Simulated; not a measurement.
MnO2: results and run times by method

The system is a crystal of composition MnO2. A run at the r²SCAN+U level (9 atoms, 7×7×4 k mesh) needed 25 s, on 8 threads of an Arm Neoverse V1.

Cell: 9 atoms, space group C2/m, edges of 6.998, 6.998 and 4.460 Å, angles of 90.5°, 90.5° and 23.6°, 9.73 Å³ per atom. Single points with forces, stress and populations, computed with an electronic-structure code. Settings: spin-polarised.

Method    Basis        k mesh  Gap (eV)  Pressure (GPa)  Largest force (eV/Å)  Net moment (μB)  Wall time  Hardware                                                Notes
PBE       PAW, 420 eV  6×6×4   0.43      −1.5            1.366                 9.00             6.4 s      4 threads, Intel Xeon 6975P-C (Granite Rapids)
PBEsol+U  PAW, 420 eV  7×7×4   none      −16.5           1.801                 0.00             21 s       4 threads, Intel Xeon Platinum 8488C (Sapphire Rapids)  U = 4 eV on Mn; total moment held
r²SCAN+U  PAW, 500 eV  7×7×4   0.96      −6.7            1.681                 9.00             25 s       8 threads, Arm Neoverse V1                              U = 1 eV on Mn

No ratio to PBE is drawn for r²SCAN+U, since the runs differ in hardware and settings. The forces show that the atoms are well away from equilibrium.

Starting cell: 12 atoms, space group C2/m, edges of 6.121, 6.121 and 6.261 Å, angles of 106.2°, 106.2° and 34.1°, 10.49 Å³ per atom. Relaxation of cell and atoms, computed with an electronic-structure code. Further output: populations. Settings: plane waves to 500 eV with PAW; a 6×6×4 k mesh; spin-polarised. r²SCAN+U (U = 3.9 eV on Mn) took 10 min on 2 threads of a virtual AMD Turin (Zen 5). Result: relaxed volume 11.28 Å³/atom, no gap, net moment 12.00 μB.

The r²SCAN+U (single point) run was launched with:
    dft run input.yaml --threads 8 --pin off --max-ram 12288MiB --backend cpu --events-out ev --progress --plain --runs-dir out

Times are wall-clock times, each measured once on a host shared with other jobs, which makes it rough. The program was a development build of December 2026, and later builds may differ in speed. With spin, its times can include a search for a lower state. Gaps are read on the k mesh, which can miss the band edges. Some runs may not have reached the lowest state. The results hold for the settings shown, and need not be converged.
